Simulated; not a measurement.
# C2HAlCa at 2 levels of theory: results, times and hardware

C2HAlCa has 5 atoms, and is taken here as neutral and with spin multiplicity 1. A run at the r²SCAN-D4/def2-SVP level (75 basis functions) took 3.3 s, on 1 thread of an Arm Neoverse V1. Every run below took under ten seconds.

Neighbour distances include: Ca–Al 2.68 Å, Ca–C 2.60 to 2.61 Å, Al–C 2.03 Å, C–C 1.29 Å. Single points, computed with an electronic-structure code. Hardware for each run: 1 thread of an Arm Neoverse V1.
- r²SCAN-D4 (def2-SVP, 75 functions; no search from other starts): 3.3 s; energy −996.35793 hartree
- HF (STO-3G, 33 functions): 0.27 s; energy −984.14989 hartree

No cost ratio is given, since the runs differ in settings.

The r²SCAN-D4/def2-SVP run was launched with `dft run input.yaml --threads 1 --pin off --max-ram 2610MiB --events-out events.jsonl --progress --plain --runs-dir runs`.

Times are wall-clock times, each measured once on a host shared with other jobs, which makes it rough. The program was a development build of December 2026, and later builds may differ in speed. Unless noted, its times include a search for a lower state from other starts. Results belong to these settings; their convergence is not shown here.
